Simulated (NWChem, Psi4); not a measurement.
The cost of calculations on C2H2NO

C2H2NO (SMILES [N]=CC=O) has 6 atoms, and is taken here as neutral and with spin multiplicity 2. A run at the B3LYP/aug-cc-pVDZ level (110 basis functions) took 33 s in Psi4, on 1 thread of an Intel Xeon 6975P-C (Granite Rapids). Every run below took under five minutes.

Neighbour distances: C–O 1.19 Å, C–N 1.22 Å, C–C 1.52 Å, C–H 1.10 Å. Single points, computed with Psi4 1.11.

Method  Basis                        Energy (hartree)  Correlation energy (hartree)  Dipole (D)  Wall time  Hardware                                               Notes
M06-L   aug-cc-pVDZ (110 functions)  −207.30368        –                             0.29        64 s       1 thread, Intel Xeon 6975P-C (Granite Rapids)          unrestricted; also forces
HF      may-cc-pVTZ (164 functions)  −206.21883        –                             0.42        3.9 s      1 thread, Intel Xeon Platinum 8488C (Sapphire Rapids)  restricted open-shell; density fitting
B3LYP   aug-cc-pVDZ (110 functions)  −207.32952        –                             0.11        33 s       1 thread, Intel Xeon 6975P-C (Granite Rapids)          unrestricted
PBE0    aug-cc-pVDZ (110 functions)  −207.09288        –                             0.08        39 s       1 thread, Intel Xeon 6975P-C (Granite Rapids)          unrestricted; also forces
MP2     6-31G* (60 functions)        −206.66927        −0.51701                      –           2.3 s      1 thread, Intel Xeon 6975P-C (Granite Rapids)          4 frozen orbitals; unrestricted

No ratio to M06-L/aug-cc-pVDZ is drawn for B3LYP/aug-cc-pVDZ, PBE0/aug-cc-pVDZ or MP2/6-31G*, since the runs differ in settings. ⟨S²⟩ of the unrestricted determinant reaches 1.03, against 0.75 for a pure spin state.

The geometry is the same as above. Single points with forces, run with NWChem 7.3.0. Settings: unrestricted. Hardware for each run: 1 thread of an AMD EPYC 9R45 (Zen 5).

Method  Basis                    Energy (hartree)  Correlation energy (hartree)  Dipole (D)  Notes
BP86    6-31G* (60 functions)    −207.29271        –                             0.44
HF      def2-SVP (66 functions)  −205.99040        –                             0.31
PBE0    def2-SVP (66 functions)  −206.90543        –                             0.12
MP2     6-31G* (60 functions)    −206.66927        −0.51701                      –           4 frozen orbitals

No ratio to BP86/6-31G* is drawn for PBE0/def2-SVP or MP2/6-31G*, since the runs differ in settings. ⟨S²⟩ of the unrestricted determinant reaches 1.04, against 0.75 for a pure spin state.

The B3LYP/aug-cc-pVDZ run was launched with:
    psi4 -n 1 input.inp input.out

Times are wall-clock times, each measured once on a shared host, where other jobs can slow it. The results hold for the settings shown, and need not be converged.
